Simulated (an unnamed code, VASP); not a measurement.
# What r²SCAN cost for CaZn2S3

The system is a crystal of composition CaZn2S3. A relaxation of cell and atoms at the r²SCAN+rVV10 level (6 atoms, 8×8×8 k mesh) finished in 80 s in the unnamed code, on 2 threads of an AMD EPYC 7R13 (Zen 3).

Starting cell: 6 atoms, space group Immm, edges of 6.384 Å, angles of 146.7°, 130.1° and 61.3°, 18.05 Å³ per atom. Relaxation of cell and atoms, computed with the unnamed code. Settings: plane waves to 500 eV with PAW; an 8×8×8 k mesh; no spin polarisation. r²SCAN+rVV10 took 80 s on 2 threads of an AMD EPYC 7R13 (Zen 3). Result: relaxed volume 18.36 Å³/atom, gap 1.42 eV.

The cell is the same as at the start above. Single point with forces and stress, computed with VASP 6.6.1. Settings: plane waves to 500 eV with PAW (Ca_sv, S, Zn); a 6×6×6 k mesh; no spin polarisation; PBEsol. Result: gap 0.95 eV, pressure 0.2 GPa, largest force 0.005 eV/Å.

The r²SCAN+rVV10 run was launched with `dft run input.yaml --threads 2 --pin off --max-ram 29491MiB --backend cpu --events-out ev --progress --plain --runs-dir out`.

Times are wall-clock times, each measured once on a host shared with other jobs, which makes it rough. The unnamed code was a development build of December 2026, and later builds may differ in speed. Gaps are read on the k mesh, which can miss the band edges. Results belong to these settings; their convergence is not shown here.
